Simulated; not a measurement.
# The cost of calculations on GaSi2H4OF

GaSi2H4OF has 9 atoms, and is taken here as neutral and with spin multiplicity 1. A run at the r²SCAN-D4/def2-SVP level (116 basis functions) took 1.3 s, on 2 threads of an Intel Xeon 6975P-C (Granite Rapids). Every run below took under ten seconds.

Neighbour distances: Ga–F 1.92 Å, Si–Si 2.31 Å, Si–O 1.53 Å, Si–H 1.47 to 1.48 Å. No bond of normal length joins GaF and Si2H4O, which come within 2.40 Å. Single points, computed with an electronic-structure code. Each one ran with 2 threads of an Intel Xeon 6975P-C (Granite Rapids).

| Method | Basis | Energy (hartree) | HOMO–LUMO gap (eV) | Wall time | Notes |
| --- | --- | --- | --- | --- | --- |
| r²SCAN-D4 | def2-SVP (116 functions) | −2680.65768 | 2.96 | 1.3 s | no search from other starts |
| HF | STO-3G (50 functions) | −2646.18867 | – | 1.1 s |  |

No ratio is drawn from the two times, since the runs differ in settings.

The r²SCAN-D4/def2-SVP run was launched with `dft run input.yaml --threads 2 --pin off --max-ram 4350MiB --events-out events.jsonl --progress --plain --runs-dir runs`.

Each time is the wall time of a single run on a host shared with other jobs, which makes it rough. The times of the program are those of a development build of December 2026. Unless noted, its times include a search for a lower state from other starts. Results belong to these settings; their convergence is not shown here.
